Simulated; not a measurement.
# How long does CCSD(T) take for GaGeH?

GaGeH has 3 atoms, and is taken here with a charge of +1 and with spin multiplicity 2. A run at the CCSD(T)/def2-QZVPP level (208 basis functions) took 1.9 min, on 1 thread of an Intel Xeon 6975P-C (Granite Rapids).

Neighbour distances: Ga–Ge 2.37 Å, Ga–H 1.58 Å. Single points, run with an electronic-structure code. Settings: def2-QZVPP (208 functions). Each run used 1 thread of an Intel Xeon 6975P-C (Granite Rapids).

| Method | Energy (hartree) | Correlation energy (hartree) | Wall time | Notes |
| --- | --- | --- | --- | --- |
| BLYP | −4002.36789 | – | 21 s | unrestricted |
| PBE | −4001.61727 | – | 14 s | unrestricted |
| B97M-V | −4001.44967 | – | 20 s | unrestricted |
| r²SCAN | −4002.18844 | – | 28 s | unrestricted |
| HF | −3998.99359 | – | 49 s | unrestricted |
| B3LYP | −4002.32020 | – | 15 s | unrestricted |
| PBE0 | −4001.69984 | – | 9.0 s | unrestricted |
| ωB97M-V | −4001.99510 | – | 29 s | unrestricted |
| B2PLYP | −4001.38893 | – | 20 s | 28 frozen orbitals; unrestricted |
| CCSD(T) | −3999.14331 | −0.15338 | 1.9 min | 28 frozen orbitals; restricted open-shell |

No ratio to PBE is drawn for the higher levels, because of different settings or searches for a lower state. ⟨S²⟩ of the unrestricted determinant reaches 0.94, against 0.75 for a pure spin state.

The CCSD(T) run was launched with `dft run in.yaml --threads 1 --pin off --events-out ev --progress --plain --max-ram 2393MiB`.

Times are wall-clock times, each measured once on a shared host, where other jobs can slow it. The times of the program are those of a development build of December 2026. Unless noted, its times include a search for a lower state from other starts. The results hold for the settings shown, and need not be converged.
